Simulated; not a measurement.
# C5H4BrFO at 2 levels of theory: results, times and hardware

C5H4BrFO (SMILES O=C1CCC(F)=C1Br) has 12 atoms, and is taken here as neutral and with spin multiplicity 3, which need not be its ground state. A run at the PBE0/def2-SVPD level (219 basis functions) needed 28 s, on 4 threads of an Arm Neoverse V1.

Neighbour distances include: C–Br 1.87 Å, C–F 1.32 Å, C–O 1.21 Å, C–C 1.35 to 1.54 Å. Single point, run with an electronic-structure code. Settings: def2-SVPD (219 functions); unrestricted. PBE0 took 28 s on 4 threads of an Arm Neoverse V1. Result: energy −2940.75743 hartree.

Another geometry was used too. Neighbour distances include: C–Br 1.88 Å, C–F 1.33 Å, C–O 1.20 Å, C–C 1.34 to 1.53 Å. Single point, computed with an electronic-structure code. Settings: def2-SVP (150 functions); unrestricted; no search from other starts. r²SCAN-D4 took 8.4 s on 4 threads of an Arm Neoverse V1. Result: energy −2941.23197 hartree.

The PBE0/def2-SVPD run was launched with `dft run input.yaml --threads 4 --pin off --max-ram 7830MiB --events-out events.jsonl --progress --plain --runs-dir runs`.

Each time is the wall time of a single run on a shared host, where other jobs can slow it. The times of the program are those of a development build of December 2026. Unless noted, its times include a search for a lower state from other starts. The results hold for the settings shown, and need not be converged.
